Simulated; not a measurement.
# Timings for InBH2Cl2: HF and r²SCAN

InBH2Cl2 has 6 atoms, and is taken here as neutral and with spin multiplicity 1. A run at the r²SCAN-D4/def2-SVP level (86 basis functions) finished in 5.4 s, on 1 thread of an AMD EPYC (Zen 3). Every run below took under ten seconds.

Neighbour distances: In–Cl 2.39 Å, B–Cl 1.66 Å, B–H 1.18 Å. No bond of normal length joins BH2Cl and InCl, which come within 3.25 Å. Single points, computed with an electronic-structure code. Hardware for each run: 1 thread of an AMD EPYC (Zen 3).
- r²SCAN-D4 (def2-SVP, 86 functions; no search from other starts; core potential): 5.4 s; energy −1136.35475 hartree
- HF (STO-3G, 52 functions): 2.4 s; energy −6617.64127 hartree

No cost ratio is given, since the runs differ in settings.

The r²SCAN-D4/def2-SVP run was launched with `dft run input.yaml --threads 1 --pin off --max-ram 2610MiB --events-out events.jsonl --progress --plain --runs-dir runs`.

Each time is the wall time of a single run on a shared host, where other jobs can slow it. The program was a development build of December 2026, and later builds may differ in speed. Unless noted, its times include a search for a lower state from other starts. Results belong to these settings; their convergence is not shown here.
